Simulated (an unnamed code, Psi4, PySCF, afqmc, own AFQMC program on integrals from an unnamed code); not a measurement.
# What PBE and CCSD(T) cost for C3H5

C3H5 has 8 atoms, and is taken here as neutral and with spin multiplicity 2. A run at the CCSD(T)/def2-QZVPP level (321 basis functions) took 15 s in the unnamed code, on one NVIDIA H100 GPU and 4 threads of an AMD EPYC 7R13 (Zen 3).

Neighbour distances: C–C 1.38 Å, C–H 1.08 to 1.09 Å. Single points, computed with the unnamed code. Settings: unrestricted.

| Method | Basis | Energy (hartree) | Correlation energy (hartree) | Wall time | Hardware | Notes |
| --- | --- | --- | --- | --- | --- | --- |
| LDA | def2-TZVPP (163 functions) | −116.17437 | – | 0.60 s | 4 threads, AMD EPYC 7R13 (Zen 3) |  |
| PBE-D4 | def2-TZVPP (163 functions) | −117.13960 | – | 1.1 s | 4 threads, AMD EPYC 7R13 (Zen 3) |  |
| B97M-V | def2-TZVPP (163 functions) | −117.30662 | – | 3.3 s | 4 threads, AMD EPYC 7R13 (Zen 3) |  |
| r²SCAN-D4 | def2-TZVPP (163 functions) | −117.23182 | – | 1.7 s | 4 threads, AMD EPYC 7R13 (Zen 3) |  |
| B3LYP-D4 | def2-TZVPP (163 functions) | −117.31864 | – | 1.5 s | 4 threads, AMD EPYC 7R13 (Zen 3) |  |
| PBE0-D4 | def2-TZVPP (163 functions) | −117.15689 | – | 1.4 s | 4 threads, AMD EPYC 7R13 (Zen 3) |  |
| ωB97M-V | def2-TZVPP (163 functions) | −117.23323 | – | 3.4 s | 4 threads, AMD EPYC 7R13 (Zen 3) |  |
| B2PLYP | def2-TZVPP (163 functions) | −117.18832 | – | 2.3 s | 4 threads, AMD EPYC 7R13 (Zen 3) | 3 frozen orbitals |
| RPA@PBE | def2-TZVPP (163 functions) | −117.29057 | −0.81171 | 1.9 s | 4 threads, AMD EPYC 7R13 (Zen 3) | 3 frozen orbitals |
| CCSD(T) | def2-TZVPP (163 functions) | −117.03435 | −0.51953 | 29 s | 4 threads, AMD EPYC 7R13 (Zen 3) | 3 frozen orbitals |
| CCSD(T) | def2-QZVPP (321 functions) | −117.06637 | −0.54621 | 15 s | 1 × NVIDIA H100 + 4 threads, AMD EPYC 7R13 (Zen 3) | 3 frozen orbitals |

No ratio to PBE-D4/def2-TZVPP is drawn for the higher levels, because of different hardware or settings or searches for a lower state. ⟨S²⟩ of the unrestricted determinant reaches 0.95, against 0.75 for a pure spin state.

Another geometry was used too. Neighbour distances: C–C 1.39 Å, C–H 1.09 to 1.10 Å. Single point, run with afqmc (an in-house AFQMC program). Settings: def2-TZVP (123 functions); unrestricted; 17 correlated electrons; integrals made beforehand. AFQMC/HF (phaseless, with the HF trial state; statistical error 1.06 millihartree) on one NVIDIA H100 GPU and 2 threads of an AMD EPYC 7R13 (Zen 3). Result: energy −117.02552 hartree.

Neighbour distances: C–C 1.38 Å, C–H 1.08 to 1.09 Å. Single points, computed with PySCF 2.14.0. Settings: def2-TZVPP (163 functions); unrestricted; density fitting. Each one ran with 2 threads of an Intel Xeon 6975P-C (Granite Rapids).

| Method | Energy (hartree) | Correlation energy (hartree) | Dipole (D) | Notes |
| --- | --- | --- | --- | --- |
| PBE-D4 | −117.13967 | – | 0.07 |  |
| r²SCAN-D4 | −117.23188 | – | 0.04 |  |
| PBE0-D4 | −117.15693 | – | 0.05 |  |
| B2PLYP | −117.18830 | – | – | 3 frozen orbitals |
| MP2 | −116.97006 | −0.45528 | – | 3 frozen orbitals |
| CCSD(T) | −117.03464 | −0.51985 | – | 3 frozen orbitals |

⟨S²⟩ of the unrestricted determinant reaches 0.95, against 0.75 for a pure spin state. MP2 gives 88 % of the correlation energy of CCSD(T).

Neighbour distances: C–C 1.38 Å, C–H 1.08 to 1.09 Å. Single points, computed with Psi4 1.11. Settings: unrestricted.

| Method | Basis | Energy (hartree) | Correlation energy (hartree) | Dipole (D) | Hardware | Notes |
| --- | --- | --- | --- | --- | --- | --- |
| PBE | aug-cc-pVDZ (114 functions) | −117.10226 | – | 0.06 | 1 thread, Intel Xeon Platinum 8488C (Sapphire Rapids) | also forces |
| PBE0 | def2-SVP (67 functions) | −117.02508 | – | 0.05 | 1 thread, Intel Xeon Platinum 8488C (Sapphire Rapids) |  |
| MP3 | 6-311+G** (96 functions) | −116.92719 | −0.42757 | – | 1 thread, Intel Xeon 6975P-C (Granite Rapids) | 3 frozen orbitals |

No ratio to PBE/aug-cc-pVDZ is drawn for PBE0/def2-SVP or MP3/6-311+G**, since the runs differ in hardware or settings. ⟨S²⟩ of the unrestricted determinant reaches 0.95, against 0.75 for a pure spin state.

The CCSD(T)/def2-QZVPP run was launched with `dft run in.yaml --threads 4 --pin off --events-out ev --progress --plain --max-ram 66560MiB --backend cuda --devices 0, --max-vram 37GiB`.

Each time is the wall time of a single run on a shared host, where other jobs can slow it. Other jobs may have used the GPU too. The unnamed code was a development build of December 2026, and later builds may differ in speed. Unless noted, its times include a search for a lower state from other starts. Results belong to these settings; their convergence is not shown here.
